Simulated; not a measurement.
# ZnSi2N at 2 levels of theory: results, times and hardware

The system is a crystal of composition ZnSi2N. A run at the r²SCAN level (4 atoms, 12×12×6 k mesh) finished in 11 s, on 1 thread of an Intel Xeon 6975P-C (Granite Rapids). Every run below took under a minute.

Cell: 4 atoms, space group P3m1, edges of 2.794, 2.794 and 7.788 Å, angles of 90°, 90° and 120°, 13.16 Å³ per atom. Single points with forces and stress, run with an electronic-structure code. Settings: a 12×12×6 k mesh; no spin polarisation. Hardware for each run: 1 thread of an Intel Xeon 6975P-C (Granite Rapids).
- PBE (plane waves to 420 eV with PAW; also bands on a path, DOS, Bader charges, populations and fields on a grid): 43 s; no gap, pressure 0.0 GPa, largest force 0.001 eV/Å
- r²SCAN (plane waves to 500 eV with PAW): 11 s; no gap, pressure −3.2 GPa, largest force 0.323 eV/Å

No cost ratio is given, since the runs differ in settings.

The r²SCAN run was launched with `dft run input.yaml --threads 1 --pin off --max-ram 2560MiB --backend cpu --events-out ev --progress --plain --runs-dir out`.

Each time is the wall time of a single run on a shared host, where other jobs can slow it. The times of the program are those of a development build of December 2026. Results belong to these settings; their convergence is not shown here.
